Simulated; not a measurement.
# What HF and r²SCAN cost for C2H4AlBeF

C2H4AlBeF has 9 atoms, and is taken here as neutral and with spin multiplicity 1. A run at the r²SCAN-D4/def2-SVP level (89 basis functions) finished in 3.0 s, on 1 thread of an Arm Neoverse V1. Every run below took under ten seconds.

Neighbour distances include: Al–F 1.66 Å, Be–Al 2.21 Å, C–C 1.33 Å, Be–C 1.78 Å. Single points, computed with an electronic-structure code. Each run used 1 thread of an Arm Neoverse V1.
- r²SCAN-D4 (def2-SVP, 89 functions; no search from other starts): 3.0 s; energy −435.27230 hartree
- HF (STO-3G, 33 functions): 0.20 s; energy −428.59618 hartree

No ratio is drawn from the two times, since the runs differ in settings.

The r²SCAN-D4/def2-SVP run was launched with `dft run input.yaml --threads 1 --pin off --max-ram 2610MiB --events-out events.jsonl --progress --plain --runs-dir runs`.

Each time is the wall time of a single run on a shared host, where other jobs can slow it. The program was a development build of December 2026, and later builds may differ in speed. Unless noted, its times include a search for a lower state from other starts. The results hold for the settings shown, and need not be converged.
